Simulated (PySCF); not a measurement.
# How long does PBE0 take for C5H11Ga?

C5H11Ga (SMILES CC1C[CH2][GaH][CH2]1) has 17 atoms, and is taken here as neutral and with spin multiplicity 1. An NMR calculation at the PBE0/pcSseg-1 level (181 basis functions) finished in 51 s in PySCF, on 1 thread of an Arm Neoverse N1. Every run below took under five minutes.

Neighbour distances: Ga–C 1.98 to 1.99 Å, C–C 1.53 to 1.55 Å, Ga–H 1.57 Å, C–H 1.10 to 1.11 Å. NMR calculations, run with PySCF 2.14.0 (with in-house routines). Settings: pcSseg-1 (181 functions); density fitting. Each one ran with 1 thread of an Arm Neoverse N1.
- KT2: 61 s; mean C shielding 154.6 ppm, mean H shielding 29.46 ppm, HOMO–LUMO gap 3.80 eV
- PBE0 (continuum solvent, water): 51 s; mean C shielding 159.0 ppm, mean H shielding 29.77 ppm, HOMO–LUMO gap 6.06 eV

No cost ratio is given, since the runs differ in settings.

Each time is the wall time of a single run on a shared host, where other jobs can slow it. The results hold for the settings shown, and need not be converged.
